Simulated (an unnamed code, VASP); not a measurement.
# BC62: results and run times by method

The system is a supercell of composition BC62 with a charge of −1 per cell. A run at the HSE06 level (63 atoms, 1×1×1 shifted k mesh) took 37 s in the unnamed code, on one NVIDIA H100 GPU and 4 threads of an AMD EPYC 7R13 (Zen 3).

Cell: 63 atoms, edges of 7.108 Å, angles of 90°, 5.70 Å³ per atom. Single point with forces, populations and analysis of states, computed with the unnamed code. Settings: plane waves to 420 eV with PAW; a 1×1×1 shifted k mesh; no spin polarisation; symmetry off. HSE06 took 37 s on one NVIDIA H100 GPU and 4 threads of an AMD EPYC 7R13 (Zen 3). Result: largest force 0.129 eV/Å.

At one k point in this cell, the results of HSE06 may be off.

Another structure of this composition: 63 atoms, edges of 7.140 Å, angles of 90°, 5.78 Å³ per atom. Single point with forces, stress and fields on a grid, run with VASP 6.6.1. Settings: plane waves to 520 eV with PAW (B, C); a 2×2×2 k mesh; no spin polarisation; PBE-D3(BJ). Result: no gap, largest force 0.021 eV/Å.

The HSE06 run was launched with `dft run in.yaml --threads 4 --pin off --max-ram 61750MiB --runs-dir r --events-out ev --progress --plain --backend cuda --devices 0, --max-vram 37GiB`.

Each time is the wall time of a single run on a host shared with other jobs, which makes it rough. Other jobs may have used the GPU too. The times of the unnamed code are those of a development build of December 2026. The 1×1×1 mesh is coarse, and a denser one would cost more. Results belong to these settings; their convergence is not shown here.
